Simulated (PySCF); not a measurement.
# How long does PBE0 take for TlH2O2?

TlH2O2 has 5 atoms, and is taken here with a charge of −1 and with spin multiplicity 1. A run at the PBE0 level (64 basis functions) took 1.4 s in PySCF, on 2 threads of an Arm Neoverse V2, building on an earlier run. Every run below took under ten seconds.

Neighbour distances: Tl–O 2.27 Å, O–H 0.98 Å. Single points with forces, run with PySCF 2.14.0. Settings: Tl def2-SVP with ECP60, O def2-SVP, H def2-SVP (64 functions); density fitting; started from an earlier run. Each one ran with 2 threads of an Arm Neoverse V2.

| Method | Energy (hartree) | HOMO–LUMO gap (eV) | Wall time |
| --- | --- | --- | --- |
| BLYP | −324.04825 | 3.13 | 1.6 s |
| revPBE | −324.12715 | 3.22 | 1.5 s |
| M06-L | −324.18355 | 3.63 | 2.3 s |
| PBE0 | −323.92279 | 4.87 | 1.4 s |

No ratio to BLYP is drawn for M06-L or PBE0, because of a start from an earlier run. The highest filled level lies above zero in at least one run, where the extra charge is then held only by the finite basis.

The PBE0 run was launched with `OMP_NUM_THREADS=2 python run.py`.

Each time is the wall time of a single run on a host shared with other jobs, which makes it rough. The results hold for the settings shown, and need not be converged.
